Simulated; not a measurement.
# How long does r²SCAN take for CH7AsB?

CH7AsB has 10 atoms, and is taken here with a charge of +1 and with spin multiplicity 1. A run at the r²SCAN-D4/def2-SVP level (95 basis functions) took 1.8 s, on 2 threads of an Arm Neoverse V1.

Neighbour distances include: C–As 1.99 Å, B–As 2.36 Å, B–C 1.99 Å, As–H 1.50 to 1.66 Å. Single points, computed with an electronic-structure code. Each one ran with 2 threads of an Arm Neoverse V1.
- r²SCAN-D4 (def2-SVP, 95 functions; no search from other starts): 1.8 s; energy −2302.31757 hartree
- HF (STO-3G, 35 functions): 0.16 s; energy −2274.83828 hartree

No cost ratio is given, since the runs differ in settings.

The r²SCAN-D4/def2-SVP run was launched with `dft run input.yaml --threads 2 --pin off --max-ram 4350MiB --events-out events.jsonl --progress --plain --runs-dir runs`.

Times are wall-clock times, each measured once on a host shared with other jobs, which makes it rough. The times of the program are those of a development build of December 2026. Unless noted, its times include a search for a lower state from other starts. Results belong to these settings; their convergence is not shown here.
